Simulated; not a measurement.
# How long does PBE0 take for Ga5H4?

Ga5H4 has 9 atoms, and is taken here with a charge of −1 and with spin multiplicity 1. A run at the PBE0-D4/def2-TZVPD level (306 basis functions) took 16 s, on 4 threads of an Arm Neoverse V2. Every run below took under a minute.

Neighbour distances: Ga–Ga 2.44 to 3.01 Å, Ga–H 1.57 to 1.86 Å. Single points, computed with an electronic-structure code. Settings: def2-TZVPD (306 functions); no search from other starts. Each run used 4 threads of an Arm Neoverse V2.
- PBE-D4 (started from an earlier run): 6.5 s; energy −9625.32029 hartree, HOMO–LUMO gap 0.92 eV
- PBE0-D4: 16 s; energy −9625.49752 hartree, HOMO–LUMO gap 2.07 eV
- r²SCANh-D4 (started from an earlier run): 21 s; energy −9626.64859 hartree, HOMO–LUMO gap 1.52 eV

No ratio to PBE-D4 is drawn for PBE0-D4 or r²SCANh-D4, because of different settings or a start from an earlier run.

The PBE0-D4 run was launched with `dft run in.yaml --threads 4 --pin off --events-out ev --progress --plain --max-ram 4787MiB`.

Times are wall-clock times, each measured once on a shared host, where other jobs can slow it. The program was a development build of December 2026, and later builds may differ in speed. The results hold for the settings shown, and need not be converged.
